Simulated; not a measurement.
# Timings for C2H2F2Te: HF and r²SCAN

C2H2F2Te (SMILES FC=C(F)[TeH]) has 7 atoms, and is taken here as neutral and with spin multiplicity 1. A run at the r²SCAN-D4/def2-SVP level (92 basis functions) needed 7.5 s, on 1 thread of an AMD EPYC (Zen 3). Every run below took under ten seconds.

Neighbour distances include: C–Te 2.11 Å, C–F 1.34 to 1.35 Å, C–C 1.32 Å, Te–H 1.63 Å. Single points, computed with an electronic-structure code. Each one ran with 1 thread of an AMD EPYC (Zen 3).

| Method | Basis | Energy (hartree) | Wall time | Notes |
| --- | --- | --- | --- | --- |
| r²SCAN-D4 | def2-SVP (92 functions) | −544.81250 | 7.5 s | no search from other starts; core potential |
| HF | STO-3G (49 functions) | −6819.11689 | 2.4 s |  |

No cost ratio is given, since the runs differ in settings. A busy host probably lengthened the runs of r²SCAN-D4/def2-SVP and HF/STO-3G.

The r²SCAN-D4/def2-SVP run was launched with `dft run input.yaml --threads 1 --pin off --max-ram 2610MiB --events-out events.jsonl --progress --plain --runs-dir runs`.

Each time is the wall time of a single run on a host shared with other jobs, which makes it rough. The times of the program are those of a development build of December 2026. Unless noted, its times include a search for a lower state from other starts. Results belong to these settings; their convergence is not shown here.
